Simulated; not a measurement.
What HF and B3LYP cost for BH2S2F

BH2S2F has 6 atoms, and is taken here with a charge of −1 and with spin multiplicity 2. A run at the B3LYP/6-31G* level (72 basis functions) finished in 13 s, on 1 thread of an AMD EPYC 9R45 (Zen 5). Every run below took under a minute.

Neighbour distances: B–S 1.81 Å, B–F 1.33 Å, S–H 1.34 Å. Single points, run with an electronic-structure code. Settings: unrestricted. Each run used 1 thread of an AMD EPYC 9R45 (Zen 5).

Method  Basis                  Energy (hartree)  Wall time
HF      3-21G (48 functions)   −915.74679        0.58 s
B3LYP   6-31G* (72 functions)  −922.30953        13 s

No cost ratio is given, since the runs differ in settings. The highest filled level lies above zero in at least one run, where the extra charge is then held only by the finite basis.

The B3LYP/6-31G* run was launched with:
    dft run in.yaml --threads 1 --pin off --max-ram 2610MiB --events-out events.jsonl --progress --plain --runs-dir runs

Each time is the wall time of a single run on a shared host, where other jobs can slow it. The times of the program are those of a development build of December 2026. Unless noted, its times include a search for a lower state from other starts. Results belong to these settings; their convergence is not shown here.
